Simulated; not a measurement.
# The cost of calculations on NH2SeOF

NH2SeOF (SMILES NO[Se]F) has 6 atoms, and is taken here as neutral and with spin multiplicity 1. A run at the r²SCAN-D4/def2-SVP level (84 basis functions) needed 1.2 s, on 2 threads of an Arm Neoverse V1. Every run below took under ten seconds.

Neighbour distances: Se–F 1.84 Å, Se–O 1.77 Å, N–O 1.43 Å, N–H 1.02 Å. Single points, run with an electronic-structure code. Hardware for each run: 2 threads of an Arm Neoverse V1.
- r²SCAN-D4 (def2-SVP, 84 functions; no search from other starts): 1.2 s; energy −2631.87932 hartree
- HF (STO-3G, 35 functions): 0.20 s; energy −2600.22864 hartree

No ratio is drawn from the two times, since the runs differ in settings.

The r²SCAN-D4/def2-SVP run was launched with `dft run input.yaml --threads 2 --pin off --max-ram 4350MiB --events-out events.jsonl --progress --plain --runs-dir runs`.

Times are wall-clock times, each measured once on a host shared with other jobs, which makes it rough. The program was a development build of December 2026, and later builds may differ in speed. Unless noted, its times include a search for a lower state from other starts. Results belong to these settings; their convergence is not shown here.
